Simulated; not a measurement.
# How long does CCSD(T) take for InN2H?

InN2H (SMILES [N-]1[NH][In+]1) has 4 atoms, and is taken here as neutral and with spin multiplicity 1. A run at the CCSD(T)/def2-TZVPP level (126 basis functions) finished in 65 s, on 1 thread of an AMD EPYC (Zen 3).

Neighbour distances: In–N 2.34 to 2.39 Å, N–N 1.23 Å, N–H 1.06 Å. Single points, run with an electronic-structure code. Settings: core potential. Each one ran with 1 thread of an AMD EPYC (Zen 3).

| Method | Basis | Energy (hartree) | Correlation energy (hartree) | HOMO–LUMO gap (eV) | Dipole (D) | Wall time | Notes |
| --- | --- | --- | --- | --- | --- | --- | --- |
| PBE0 | def2-TZVPD (139 functions) | −300.11539 | – | 3.64 | 1.70 | 9.0 s | also forces |
| CCSD(T) | def2-TZVPP (126 functions) | −299.38351 | −0.69702 | – | – | 65 s | 6 frozen orbitals |

No ratio is drawn from the two times, since the runs differ in settings.

Another geometry was used too. Neighbour distances: In–N 2.26 to 2.29 Å, N–N 1.24 Å, N–H 1.05 Å. Single point, run with an electronic-structure code. Settings: def2-SVP (59 functions); no search from other starts; core potential. r²SCAN-D4 took 3.6 s on 1 thread of an AMD EPYC (Zen 3). Result: energy −300.11296 hartree, HOMO–LUMO gap 2.15 eV.

The CCSD(T)/def2-TZVPP run was launched with `dft run input.yaml --threads 1 --pin off --max-ram 2610MiB --events-out events.jsonl --progress --plain --runs-dir runs`.

Each time is the wall time of a single run on a shared host, where other jobs can slow it. The program was a development build of December 2026, and later builds may differ in speed. Unless noted, its times include a search for a lower state from other starts. Results belong to these settings; their convergence is not shown here.
